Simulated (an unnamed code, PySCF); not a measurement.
# C5H9BrO: results and run times by method

C5H9BrO (SMILES BrC1CCCOC1) has 16 atoms, and is taken here as neutral and with spin multiplicity 1.

Neighbour distances: C–Br 1.97 Å, C–O 1.40 to 1.41 Å, C–C 1.52 to 1.54 Å, C–H 1.09 to 1.10 Å. Single points, run with the unnamed code. Each run used 4 threads of an Arm Neoverse V2.

| Method | Basis | Energy (hartree) | Wall time | Notes |
| --- | --- | --- | --- | --- |
| r²SCAN-D4 | def2-SVP (161 functions) | −2844.64138 | 2.2 s | no search from other starts |
| HF | STO-3G (57 functions) | −2810.81097 | 0.22 s |  |

No cost ratio is given, since the runs differ in settings.

Another geometry was used too. Neighbour distances: C–Br 1.97 Å, C–O 1.40 to 1.41 Å, C–C 1.52 to 1.53 Å, C–H 1.09 to 1.10 Å. TDDFT calculation with polarisability and fields on a grid, computed with PySCF 2.14.0 (with in-house routines). Settings: def2-SVPD (236 functions); density fitting; PBE0 (6 singlets and 2 triplets). Result: lowest singlet excitation 6.02 eV, HOMO–LUMO gap 7.38 eV.

The r²SCAN-D4/def2-SVP run was launched with `dft run input.yaml --threads 4 --pin off --max-ram 7830MiB --events-out events.jsonl --progress --plain --runs-dir runs`.

Each time is the wall time of a single run on a host shared with other jobs, which makes it rough. The times of the unnamed code are those of a development build of December 2026. Unless noted, its times include a search for a lower state from other starts. Results belong to these settings; their convergence is not shown here.
